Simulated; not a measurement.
# What HF and r²SCAN cost for C5H5N3

C5H5N3 (SMILES Cc1nccn1C#N) has 13 atoms, and is taken here as neutral and with spin multiplicity 1. A run at the r²SCAN-D4/def2-SVP level (137 basis functions) finished in 3.3 s, on 2 threads of an Arm Neoverse V2. Every run below took under ten seconds.

Neighbour distances: C–N 1.14 to 1.39 Å, C–C 1.36 to 1.48 Å, C–H 1.07 to 1.09 Å. Single points, computed with an electronic-structure code. Each run used 2 threads of an Arm Neoverse V2.

| Method | Basis | Energy (hartree) | HOMO–LUMO gap (eV) | Wall time | Notes |
| --- | --- | --- | --- | --- | --- |
| r²SCAN-D4 | def2-SVP (137 functions) | −357.29435 | 4.84 | 3.3 s | no search from other starts |
| HF | STO-3G (45 functions) | −351.10400 | – | 0.24 s |  |

No ratio is drawn from the two times, since the runs differ in settings.

The r²SCAN-D4/def2-SVP run was launched with `dft run input.yaml --threads 2 --pin off --max-ram 5220MiB --events-out events.jsonl --progress --plain --runs-dir runs`.

Each time is the wall time of a single run on a shared host, where other jobs can slow it. The program was a development build of December 2026, and later builds may differ in speed. Unless noted, its times include a search for a lower state from other starts. The results hold for the settings shown, and need not be converged.
